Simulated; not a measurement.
# Timings for C7H4ClO2Rh: PBE, PBE0 and more

C7H4ClO2Rh has 15 atoms, and is taken here with a charge of −1 and with spin multiplicity 2. A run at the PBE0-D4/def2-TZVP level (380 basis functions) finished in 43 s, on 4 threads of an Arm Neoverse V1. Every run below took under a minute.

Neighbour distances include: Rh–C 1.85 to 2.33 Å, C–Cl 1.73 Å, C–O 1.16 Å, C–C 1.42 to 1.45 Å. Single points, run with an electronic-structure code. Settings: def2-TZVP (380 functions); unrestricted; no search from other starts; core potential. Each one ran with 4 threads of an Arm Neoverse V1.

| Method | Energy (hartree) | Wall time | Notes |
| --- | --- | --- | --- |
| PBE-D4 | −990.01852 | 18 s | started from an earlier run |
| r²SCAN-D4 | −990.43619 | 38 s | started from an earlier run |
| PBE0-D4 | −989.99584 | 43 s |  |

No ratio to PBE-D4 is drawn for r²SCAN-D4 or PBE0-D4, because of different settings or a start from an earlier run. The highest filled level lies above zero in at least one run, where the extra charge is then held only by the finite basis.

The PBE0-D4 run was launched with `dft run in.yaml --threads 4 --pin off --events-out ev --progress --plain --max-ram 9574MiB`.

Each time is the wall time of a single run on a shared host, where other jobs can slow it. The times of the program are those of a development build of December 2026. Results belong to these settings; their convergence is not shown here.
